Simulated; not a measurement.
The cost of calculations on C9H5ClO3W

C9H5ClO3W has 19 atoms, and is taken here with a charge of +1 and with spin multiplicity 2. A run at the PBE-QIDH/def2-TZVP level (479 basis functions) needed 13 s, on one NVIDIA H100 GPU and 2 threads of an AMD EPYC 7R13 (Zen 3), building on an earlier run. Every run below took under a minute.

Neighbour distances include: W–C 1.99 to 2.39 Å, C–Cl 1.73 Å, C–O 1.16 Å, C–C 1.42 to 1.43 Å. Single points, run with an electronic-structure code. Settings: unrestricted; no search from other starts; density fitting; core potential. Each run used one NVIDIA H100 GPU and 2 threads of an AMD EPYC 7R13 (Zen 3).

Method            Basis                       Energy (hartree)  Wall time  Notes
PBE-D4            def2-TZVP (479 functions)   −1098.23748       10 s       started from an earlier run
revPBE-D4         def2-TZVP (479 functions)   −1098.91883       12 s       started from an earlier run
r²SCAN-D4         def2-TZVP (479 functions)   −1098.72323       12 s       started from an earlier run
HSE06-D3(BJ)-ATM  def2-TZVPP (540 functions)  −1098.17734       21 s       also forces
PBE0-D4           def2-TZVP (479 functions)   −1098.21137       12 s
ωB97X-V           def2-TZVP (479 functions)   −1098.71275       17 s       started from an earlier run
PBE-QIDH          def2-TZVP (479 functions)   −1097.89463       13 s       17 frozen orbitals; started from an earlier run

No ratio to PBE-D4/def2-TZVP is drawn for the higher levels, because of different settings or a start from an earlier run.

The PBE-QIDH/def2-TZVP run was launched with:
    dft run in.yaml --threads 2 --pin off --events-out ev --progress --plain --max-ram 32768MiB --backend cuda --devices 0, --max-vram 18GiB

Times are wall-clock times, each measured once on a host shared with other jobs, which makes it rough. Other jobs may have used the GPU too. The program was a development build of December 2026, and later builds may differ in speed. Results belong to these settings; their convergence is not shown here.
